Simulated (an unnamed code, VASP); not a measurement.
Timings for AgIn2: PBE and r²SCAN

The system is a crystal of composition AgIn2. A relaxation of cell and atoms at the r²SCAN level (3 atoms, 7×7×6 k mesh) finished in 42 min in VASP, with 1 MPI rank on an Intel Xeon.

Starting cell: 3 atoms, space group P6/mmm, edges of 4.050, 4.050 and 4.455 Å, angles of 90°, 90° and 120°, 21.09 Å³ per atom. Relaxation of cell and atoms, run with VASP 6.6.1. Settings: plane waves to 550 eV with PAW (Ag, In_d); a 7×7×6 k mesh; no spin polarisation. r²SCAN took 42 min with 1 MPI rank on an Intel Xeon. Result: relaxed volume 23.46 Å³/atom, no gap.

The time of r²SCAN includes a first relaxation with PBE, which took 8.4 min.

Starting cell: 3 atoms, space group P6/mmm, edges of 3.368, 3.368 and 7.020 Å, angles of 90°, 90° and 120°, 22.99 Å³ per atom. Relaxation of cell and atoms, computed with the unnamed code. Settings: plane waves to 420 eV with PAW; a 7×7×3 k mesh; no spin polarisation; PBE. Result: relaxed volume 25.46 Å³/atom, no gap.

Each step of the r²SCAN run was launched with:
    mpirun -np 1 vasp_std > vasp.out

Each time is the wall time of a single run on a shared host, where other jobs can slow it. The unnamed code was a development build of December 2026. Results belong to these settings; their convergence is not shown here.
